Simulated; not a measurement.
How long does r²SCAN take for C3H7FO4S?

C3H7FO4S (SMILES COCC(F)S(=O)(=O)O) has 16 atoms, and is taken here as neutral and with spin multiplicity 1. A run at the r²SCAN-D4/def2-SVP level (165 basis functions) finished in 2.6 s, on 4 threads of an Arm Neoverse V1. Every run below took under ten seconds.

Neighbour distances include: S–O 1.42 to 1.60 Å, C–S 1.83 Å, C–F 1.37 Å, C–O 1.40 to 1.41 Å. Single points, computed with an electronic-structure code. Each run used 4 threads of an Arm Neoverse V1.

Method     Basis                     Energy (hartree)  Wall time  Notes
r²SCAN-D4  def2-SVP (165 functions)  −916.56375        2.6 s      no search from other starts
HF         STO-3G (56 functions)     −902.42664        0.28 s

No cost ratio is given, since the runs differ in settings.

The r²SCAN-D4/def2-SVP run was launched with:
    dft run input.yaml --threads 4 --pin off --max-ram 7830MiB --events-out events.jsonl --progress --plain --runs-dir runs

Each time is the wall time of a single run on a host shared with other jobs, which makes it rough. The program was a development build of December 2026, and later builds may differ in speed. Unless noted, its times include a search for a lower state from other starts. The results hold for the settings shown, and need not be converged.
